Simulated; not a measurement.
# How long does r²SCAN take for C3H5Na?

C3H5Na has 9 atoms, and is taken here as neutral and with spin multiplicity 1. A run at the r²SCAN-D4/def2-SVP level (82 basis functions) took 1.7 s, on 2 threads of an Arm Neoverse V1.

Neighbour distances: Na–C 2.58 to 2.76 Å, C–C 1.30 to 1.50 Å, Na–H 1.57 to 2.41 Å, C–H 1.06 to 1.09 Å. Single points, run with an electronic-structure code. Each one ran with 2 threads of an Arm Neoverse V1.

| Method | Basis | Energy (hartree) | Wall time | Notes |
| --- | --- | --- | --- | --- |
| r²SCAN-D4 | def2-SVP (82 functions) | −279.20027 | 1.7 s | no search from other starts |
| HF | STO-3G (29 functions) | −274.71994 | 0.12 s |  |

No cost ratio is given, since the runs differ in settings.

The r²SCAN-D4/def2-SVP run was launched with `dft run input.yaml --threads 2 --pin off --max-ram 4350MiB --events-out events.jsonl --progress --plain --runs-dir runs`.

Times are wall-clock times, each measured once on a shared host, where other jobs can slow it. The program was a development build of December 2026, and later builds may differ in speed. Unless noted, its times include a search for a lower state from other starts. The results hold for the settings shown, and need not be converged.
